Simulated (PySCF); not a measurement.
# C7H13AlO2: results and run times by method

C7H13AlO2 (SMILES CC(C)(C)C1=C[O][AlH2-][O+]=C1) has 23 atoms, and is taken here as neutral and with spin multiplicity 1. An NMR calculation at the PBE0/pcSseg-1 level (242 basis functions) needed 57 s in PySCF, on 1 thread of an Arm Neoverse V1. Every run below took under five minutes.

Neighbour distances include: Al–O 1.86 to 1.87 Å, C–O 1.27 Å, C–C 1.40 to 1.54 Å, Al–H 1.59 Å. NMR calculations, run with PySCF 2.14.0 (with in-house routines). Settings: pcSseg-1 (242 functions); density fitting. Each one ran with 1 thread of an Arm Neoverse V1.

| Method | Mean C shielding (ppm) | Mean H shielding (ppm) | HOMO–LUMO gap (eV) | Wall time | Notes |
| --- | --- | --- | --- | --- | --- |
| KT2 | 97.2 | 28.38 | 2.84 | 84 s |  |
| PBE0 | 93.1 | 28.47 | 4.94 | 57 s | continuum solvent, dichloromethane |

No cost ratio is given, since the runs differ in settings.

Each time is the wall time of a single run on a host shared with other jobs, which makes it rough. The results hold for the settings shown, and need not be converged.
